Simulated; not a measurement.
# What PBEsol and HSE06 cost for CdZn3Te4

The system is a crystal of composition CdZn3Te4. A run at the HSE06 level (8 atoms, 6×6×4 k mesh) took 1.8 h, on 4 threads of an Intel Xeon at 2.7 GHz.

Cell: 8 atoms, space group Cm, edges of 4.354, 7.558 and 7.570 Å, angles of 99.5°, 90° and 106.7°, 29.37 Å³ per atom. Single points with forces, stress and bands on a path, run with an electronic-structure code. Settings: plane waves to 420 eV with PAW; no spin polarisation. Each one ran with 4 threads of an Intel Xeon at 2.7 GHz.
- PBEsol (8×8×4 mesh): 63 s; gap 0.96 eV, pressure 0.0 GPa, largest force 0.001 eV/Å
- HSE06 (6×6×4 mesh): 1.8 h; gap 2.03 eV, pressure 1.9 GPa, largest force 0.037 eV/Å

No cost ratio is given, since the runs differ in settings.

The HSE06 run was launched with `dft run input.yaml --threads 4 --pin off --max-ram 10240MiB --backend cpu --events-out ev --progress --plain --runs-dir out`.

Times are wall-clock times, each measured once on a host shared with other jobs, which makes it rough. The program was a development build of December 2026, and later builds may differ in speed. Gaps are read on the k mesh, which can miss the band edges. Results belong to these settings; their convergence is not shown here.
